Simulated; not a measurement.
# How long does CCSD(T) take for CH4SiSn?

CH4SiSn has 7 atoms, and is taken here as neutral and with spin multiplicity 1. A run at the CCSD(T)/def2-TZVPP level (179 basis functions) finished in 63 s, on 2 threads of an Arm Neoverse V1. Every run below took under five minutes.

Neighbour distances: Sn–C 2.09 Å, Si–C 1.64 Å, Sn–H 1.71 Å, Si–H 1.48 Å. Single points, run with an electronic-structure code. Settings: def2-TZVPP (179 functions); core potential. Each one ran with 2 threads of an Arm Neoverse V1.

| Method | Energy (hartree) | Correlation energy (hartree) | HOMO–LUMO gap (eV) | Wall time | Notes |
| --- | --- | --- | --- | --- | --- |
| PBE-D4 | −543.95549 | – | – | 2.2 s |  |
| r²SCAN-D4 | −544.18575 | – | – | 4.3 s |  |
| B3LYP-D4 | −544.26417 | – | – | 2.7 s |  |
| PBE0-D4 | −543.98781 | – | 3.78 | 2.8 s |  |
| ωB97M-V | −544.05703 | – | – | 11 s |  |
| CCSD(T) | −542.98877 | −0.67002 | – | 63 s | 10 frozen orbitals |

On like hardware and at like settings, r²SCAN-D4 took about 2.0 times as long as PBE-D4, ωB97M-V about 4.9 times and CCSD(T) about 29 times.

The CCSD(T) run was launched with `dft run in.yaml --threads 2 --pin off --events-out ev --progress --plain --max-ram 4352MiB`.

Times are wall-clock times, each measured once on a shared host, where other jobs can slow it. The times of the program are those of a development build of December 2026. Unless noted, its times include a search for a lower state from other starts. The results hold for the settings shown, and need not be converged.
